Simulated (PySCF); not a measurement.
# What KT2 and PBE0 cost for C4H12SSi2

C4H12SSi2 (SMILES CC(=S)C([SiH3])C[SiH3]) has 19 atoms, and is taken here as neutral and with spin multiplicity 1. An NMR calculation at the PBE0/pcSseg-1 level (200 basis functions) took 29 s in PySCF, on 1 thread of an Arm Neoverse V2. Every run below took under a minute.

Neighbour distances include: C–S 1.63 Å, Si–C 1.89 to 1.92 Å, C–C 1.50 to 1.53 Å, Si–H 1.49 to 1.50 Å. NMR calculations, computed with PySCF 2.14.0 (with in-house routines). Settings: pcSseg-1 (200 functions); density fitting. Each one ran with 1 thread of an Arm Neoverse V2.

| Method | Mean C shielding (ppm) | Mean H shielding (ppm) | HOMO–LUMO gap (eV) | Wall time | Notes |
| --- | --- | --- | --- | --- | --- |
| KT2 | 92.4 | 27.90 | 2.39 | 39 s |  |
| PBE0 | 85.0 | 27.94 | 4.54 | 29 s | continuum solvent, water |

No ratio is drawn from the two times, since the runs differ in settings.

Each time is the wall time of a single run on a shared host, where other jobs can slow it. Results belong to these settings; their convergence is not shown here.
